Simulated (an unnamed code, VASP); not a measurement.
# PtPd2P2: results and run times by method

The system is a crystal of composition PtPd2P2. A relaxation of cell and atoms at the r²SCAN+rVV10 level (5 atoms, 8×8×8 k mesh) needed 5.2 min in the unnamed code, on 2 threads of an Arm Neoverse V2.

Starting cell: 5 atoms, space group R3m, edges of 8.232 Å, angles of 23.5°, 15.53 Å³ per atom. Relaxation of cell and atoms, run with the unnamed code. Settings: plane waves to 500 eV with PAW; an 8×8×8 k mesh; no spin polarisation. r²SCAN+rVV10 took 5.2 min on 2 threads of an Arm Neoverse V2. Result: relaxed volume 15.66 Å³/atom, no gap.

Another cell: 10 atoms, space group Pm, edges of 6.493, 15.126 and 7.444 Å, angles of 28.4°, 29.3° and 29.2°, 15.16 Å³ per atom. Single point with forces and stress, run with VASP 6.6.1. Settings: plane waves to 500 eV with PAW (P, Pd, Pt); a 6×4×6 k mesh; no spin polarisation; PBEsol. Result: no gap, pressure 0.1 GPa, largest force 0.032 eV/Å.

The r²SCAN+rVV10 run was launched with `dft run input.yaml --threads 2 --pin off --max-ram 2211MiB --backend cpu --events-out ev --progress --plain --runs-dir out`.

Times are wall-clock times, each measured once on a host shared with other jobs, which makes it rough. The unnamed code was a development build of December 2026, and later builds may differ in speed. Results belong to these settings; their convergence is not shown here.
